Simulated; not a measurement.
# How long does r²SCAN take for C3H2Be?

C3H2Be (SMILES [Be][CH][C][CH]) has 6 atoms, and is taken here as neutral and with spin multiplicity 3, which need not be its ground state. A run at the r²SCAN-D4/def2-SVP level (61 basis functions) needed 4.5 s, on 1 thread of an Intel Xeon at 2.5 GHz (Skylake/Cascade Lake). Every run below took under ten seconds.

Neighbour distances: C–C 1.22 to 1.36 Å, Be–C 1.70 Å, C–H 1.05 to 1.09 Å. Single points, computed with an electronic-structure code. Settings: unrestricted. Each run used 1 thread of an Intel Xeon at 2.5 GHz (Skylake/Cascade Lake).
- r²SCAN-D4 (def2-SVP, 61 functions; no search from other starts): 4.5 s; energy −129.91042 hartree
- HF (STO-3G, 22 functions): 0.54 s; energy −127.64216 hartree

No cost ratio is given, since the runs differ in settings. ⟨S²⟩ of the unrestricted determinant reaches 2.36, against 2.00 for a pure spin state.

The r²SCAN-D4/def2-SVP run was launched with `dft run input.yaml --threads 1 --pin off --max-ram 2610MiB --events-out events.jsonl --progress --plain --runs-dir runs`.

Times are wall-clock times, each measured once on a shared host, where other jobs can slow it. The program was a development build of December 2026, and later builds may differ in speed. Unless noted, its times include a search for a lower state from other starts. The results hold for the settings shown, and need not be converged.
